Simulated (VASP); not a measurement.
# Si12N15O: results and run times by method

The system is a supercell of composition Si12N15O with a charge of +1 per cell. A run at the r²SCAN level (28 atoms, 3×3×3 k mesh) took 8.4 min in VASP, with 1 MPI rank on an Intel Xeon Platinum 8488C (Sapphire Rapids). Every run below took under ten minutes.

Cell: 28 atoms, edges of 6.475 Å, angles of 90°, 9.69 Å³ per atom. Single points with forces and stress, run with VASP 6.6.1. Settings: plane waves to 520 eV with PAW (N, O, Si); a 3×3×3 k mesh; no spin polarisation. Each one ran with 1 MPI rank on an Intel Xeon Platinum 8488C (Sapphire Rapids).

| Method | Largest force (eV/Å) | Wall time | Notes |
| --- | --- | --- | --- |
| PBE | 0.022 | 2.8 min | also fields on a grid |
| r²SCAN | 0.082 | 8.4 min | also field gradients |

No cost ratio is given, since the runs differ in settings. The time of r²SCAN includes a first step with PBE, which took 2.4 min.

Each step of the r²SCAN run was launched with `mpirun -np 1 vasp_std > vasp.out`.

Times are wall-clock times, each measured once on a host shared with other jobs, which makes it rough. Results belong to these settings; their convergence is not shown here.
